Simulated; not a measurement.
Timings for TiI3: PBE, PBE0 and more

The system is a crystal of composition TiI3. A run at the PBE0 level (16 atoms, 4×2×4 k mesh) needed 14 min, on 6 threads of an Intel Xeon Platinum 8259CL (Cascade Lake).

Starting cell: 16 atoms, space group Pmmn, edges of 6.482, 12.273 and 7.086 Å, angles of 90°, 35.23 Å³ per atom. Relaxations of cell and atoms, computed with an electronic-structure code. Settings: no spin polarisation.

Method  Basis                         k mesh  Relaxed volume (Å³/atom)  Gap (eV)  Wall time  Hardware
PBE     PAW, 420 eV                   6×4×6   44.87                     0.19      10 min     4 threads, Intel Xeon 6975P-C (Granite Rapids)
r²SCAN  PAW (an earlier set), 500 eV  4×2×4   38.41                     0.51      5.1 min    6 threads, Intel Xeon Platinum 8259CL (Cascade Lake)

No ratio is drawn from the two times, since the runs differ in hardware and settings.

Another cell: 16 atoms, space group Pmmn, edges of 6.478, 12.794 and 7.416 Å, angles of 90°, 38.41 Å³ per atom. Single point with forces, stress, DOS, Bader charges, populations and fields on a grid, computed with an electronic-structure code. Settings: plane waves to 420 eV with PAW (an earlier set); a 4×2×4 k mesh; no spin polarisation. PBE0 took 14 min on 6 threads of an Intel Xeon Platinum 8259CL (Cascade Lake). Result: gap 2.26 eV, pressure −0.5 GPa, largest force 0.245 eV/Å.

The PBE0 run was launched with:
    dft run input.yaml --threads 6 --pin off --max-ram 14336MiB --backend cpu --events-out ev --progress --plain --runs-dir out

Times are wall-clock times, each measured once on a shared host, where other jobs can slow it. The program was a development build of December 2026, and later builds may differ in speed. Gaps are read on the k mesh, which can miss the band edges. Results belong to these settings; their convergence is not shown here.
